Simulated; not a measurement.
# How long does CCSDT(Q) take for AlB?

AlB has 2 atoms, and is taken here as neutral and with spin multiplicity 5, which need not be its ground state. A run at the CCSDT(Q)/aug-cc-pVTZ level (96 basis functions) finished in 5.5 s, on one NVIDIA H100 GPU and 2 threads of an AMD EPYC 7R13 (Zen 3). Every run below took under a minute.

Neighbour distances: Al–B 2.06 Å. Single points, computed with an electronic-structure code. Settings: aug-cc-pVTZ (96 functions); unrestricted.

| Method | Energy (hartree) | Correlation energy (hartree) | Dipole (D) | Wall time | Hardware | Notes |
| --- | --- | --- | --- | --- | --- | --- |
| PBE | −266.88449 | – | – | 1.5 s | 1 × NVIDIA H100 + 2 threads, AMD EPYC 7R13 (Zen 3) |  |
| r²SCAN | −267.02545 | – | 2.38 | 1.9 s | 1 × NVIDIA H100 + 2 threads, AMD EPYC 7R13 (Zen 3) | also forces |
| HF | −266.43588 | – | – | 2.1 s | 1 thread, AMD EPYC 7R13 (Zen 3) |  |
| B3LYP | −267.07358 | – | – | 1.7 s | 1 × NVIDIA H100 + 2 threads, AMD EPYC 7R13 (Zen 3) |  |
| CAM-B3LYP | −267.02721 | – | – | 3.8 s | 1 × NVIDIA H100 + 2 threads, AMD EPYC 7R13 (Zen 3) |  |
| ωB97M-V | −267.02046 | – | 2.91 | 3.0 s | 1 × NVIDIA H100 + 2 threads, AMD EPYC 7R13 (Zen 3) | also forces |
| B2PLYP | −266.91013 | – | – | 4.2 s | 1 × NVIDIA H100 + 2 threads, AMD EPYC 7R13 (Zen 3) | 6 frozen orbitals |
| RPA@PBE | −266.64555 | −0.22524 | – | 1.9 s | 1 × NVIDIA H100 + 2 threads, AMD EPYC 7R13 (Zen 3) | 6 frozen orbitals |
| CCSD(T) | −266.55565 | −0.11976 | – | 5.5 s | 1 × NVIDIA H100 + 2 threads, AMD EPYC 7R13 (Zen 3) | 6 frozen orbitals; also forces |
| CCSDT(Q) | −266.55786 | −0.12197 | – | 5.5 s | 1 × NVIDIA H100 + 2 threads, AMD EPYC 7R13 (Zen 3) | 6 frozen orbitals |

No ratio to PBE is drawn for the higher levels, because of different settings or searches for a lower state. CCSDT(Q) lies 2.21 millihartree below CCSD(T).

Another geometry was used too. Neighbour distances: Al–B 2.02 Å. Single points, run with an electronic-structure code. Settings: cc-pVDZ (32 functions).

| Method | Energy (hartree) | Wall time | Hardware | Notes |
| --- | --- | --- | --- | --- |
| PBE | −266.87499 | 0.48 s | 1 thread, Intel Xeon Platinum 8488C (Sapphire Rapids) | unrestricted |
| full CI | −266.53336 | 35 s | 1 thread, Intel Xeon Platinum 8488C (Sapphire Rapids) | 6 frozen orbitals; restricted open-shell |
| full CI | −266.53336 | 4.3 s | 1 × NVIDIA H100 + 1 thread, AMD EPYC 7R13 (Zen 3) | 6 frozen orbitals; restricted open-shell |

No ratio to PBE is drawn for full CI (CPU) or full CI (GPU), since the runs differ in hardware or settings.

The CCSDT(Q)/aug-cc-pVTZ run was launched with `dft run in.yaml --threads 2 --pin off --events-out ev --progress --plain --max-ram 16896MiB --backend cuda --devices 0, --max-vram 18GiB`.

Each time is the wall time of a single run on a shared host, where other jobs can slow it. Other jobs may have used the GPU too. The times of the program are those of a development build of December 2026. Unless noted, its times include a search for a lower state from other starts. Results belong to these settings; their convergence is not shown here.
